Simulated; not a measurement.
# NaSiHO at 2 levels of theory: results, times and hardware

NaSiHO (SMILES [OH]1->[Na][Si]1) has 4 atoms, and is taken here as neutral and with spin multiplicity 3, which need not be its ground state. A run at the CCSD(T)/def2-TZVPP level (119 basis functions) finished in 73 s, on 1 thread of an Arm Neoverse V1. Every run below took under five minutes.

Neighbour distances: Na–Si 2.76 Å, Si–O 1.78 Å, Na–O 2.25 Å, O–H 0.96 Å. Single points, run with an electronic-structure code. Settings: unrestricted. Each one ran with 1 thread of an Arm Neoverse V1.

| Method | Basis | Energy (hartree) | Correlation energy (hartree) | Dipole (D) | Wall time | Notes |
| --- | --- | --- | --- | --- | --- | --- |
| PBE0 | def2-TZVPD (127 functions) | −527.32672 | – | 6.76 | 11 s | also forces |
| CCSD(T) | def2-TZVPP (119 functions) | −526.80167 | −0.53394 | – | 73 s | 7 frozen orbitals |

No cost ratio is given, since the runs differ in settings.

The CCSD(T)/def2-TZVPP run was launched with `dft run input.yaml --threads 1 --pin off --max-ram 2610MiB --events-out events.jsonl --progress --plain --runs-dir runs`.

Times are wall-clock times, each measured once on a host shared with other jobs, which makes it rough. The times of the program are those of a development build of December 2026. Unless noted, its times include a search for a lower state from other starts. The results hold for the settings shown, and need not be converged.
